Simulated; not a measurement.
The cost of calculations on Mo31InS63

The system is a supercell of composition Mo31InS63 with a charge of +1 per cell. A run at the HSE06 level (95 atoms, 1×1×1 shifted k mesh) needed 56 s, on one NVIDIA H100 GPU and 4 threads of an AMD EPYC 7R13 (Zen 3), building on an earlier run. Every run below took under a minute.

Cell: 95 atoms, edges of 12.489, 12.489 and 12.083 Å, angles of 90°, 90° and 120°, 17.18 Å³ per atom. Single points with forces, computed with an electronic-structure code. Settings: no spin polarisation. Hardware for each run: one NVIDIA H100 GPU and 4 threads of an AMD EPYC 7R13 (Zen 3).

Method  Basis                         k mesh         Gap (eV)  Largest force (eV/Å)  Wall time  Notes
PBE     PAW (an earlier set), 420 eV  2×2×2 shifted  0.23      0.169                 17 s       started from an earlier run; also populations and analysis of states
r²SCAN  PAW (an earlier set), 500 eV  1×1×1 shifted  0.32      0.239                 9.9 s
HSE06   PAW (an earlier set), 420 eV  1×1×1 shifted  0.63      0.638                 56 s       started from an earlier run; also populations and analysis of states

No ratio to PBE is drawn for r²SCAN or HSE06, since the runs differ in settings.

Times are wall-clock times, each measured once on a shared host, where other jobs can slow it. Other jobs may have used the GPU too. The times of the program are those of a development build of December 2026. Gaps lie between the cell's highest filled and lowest empty level on the k mesh. The results hold for the settings shown, and need not be converged.
